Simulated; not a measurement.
# The cost of calculations on PbSnO3

The system is a crystal of composition PbSnO3. A run at the r²SCAN level (10 atoms, 6×6×6 k mesh) needed 23 s, on 1 thread of an Intel Xeon 6975P-C (Granite Rapids).

Cell: 10 atoms, space group R3c, edges of 5.850 Å, angles of 60.1°, 14.18 Å³ per atom. Single points with forces and stress, computed with an electronic-structure code. Settings: no spin polarisation. Each one ran with 1 thread of an Intel Xeon 6975P-C (Granite Rapids).

| Method | Basis | k mesh | Gap (eV) | Pressure (GPa) | Largest force (eV/Å) | Wall time |
| --- | --- | --- | --- | --- | --- | --- |
| PBE | PAW, 420 eV | 3×3×3 | 1.52 | 0.0 | 0.010 | 2.4 s |
| r²SCAN | PAW, 500 eV | 6×6×6 | 1.85 | −5.7 | 0.117 | 23 s |

No cost ratio is given, since the runs differ in settings.

The r²SCAN run was launched with `dft run input.yaml --threads 1 --pin off --max-ram 2560MiB --backend cpu --events-out ev --progress --plain --runs-dir out`.

Each time is the wall time of a single run on a host shared with other jobs, which makes it rough. The program was a development build of December 2026, and later builds may differ in speed. Gaps are read on the k mesh, which can miss the band edges. Results belong to these settings; their convergence is not shown here.
